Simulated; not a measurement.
# How long does PBE0 take for Sr6S5?

Sr6S5 has 11 atoms, and is taken here with a charge of −1 and with spin multiplicity 2. A run at the PBE0-D4/def2-TZVP level (383 basis functions) needed 3.6 min, on 4 threads of an Intel Xeon at 2.5 GHz. Every run below took under ten minutes.

Neighbour distances: Sr–Sr 3.63 to 4.14 Å, Sr–S 2.77 to 3.14 Å. Single points, run with an electronic-structure code. Settings: def2-TZVP (383 functions); unrestricted; no search from other starts; core potential. Hardware for each run: 4 threads of an Intel Xeon at 2.5 GHz.

| Method | Energy (hartree) | Wall time | Notes |
| --- | --- | --- | --- |
| PBE-D4 | −2175.22186 | 78 s | started from an earlier run |
| r²SCAN-D4 | −2176.02592 | 7.3 min | started from an earlier run |
| PBE0-D4 | −2175.34433 | 3.6 min |  |

No ratio to PBE-D4 is drawn for r²SCAN-D4 or PBE0-D4, because of different settings or a start from an earlier run. The highest filled level lies above zero in at least one run, where the extra charge is then held only by the finite basis. ⟨S²⟩ of the unrestricted determinant reaches 1.15, against 0.75 for a pure spin state.

The PBE0-D4 run was launched with `dft run in.yaml --threads 4 --pin off --events-out ev --progress --plain --max-ram 6963MiB`.

Each time is the wall time of a single run on a host shared with other jobs, which makes it rough. The program was a development build of December 2026, and later builds may differ in speed. Results belong to these settings; their convergence is not shown here.
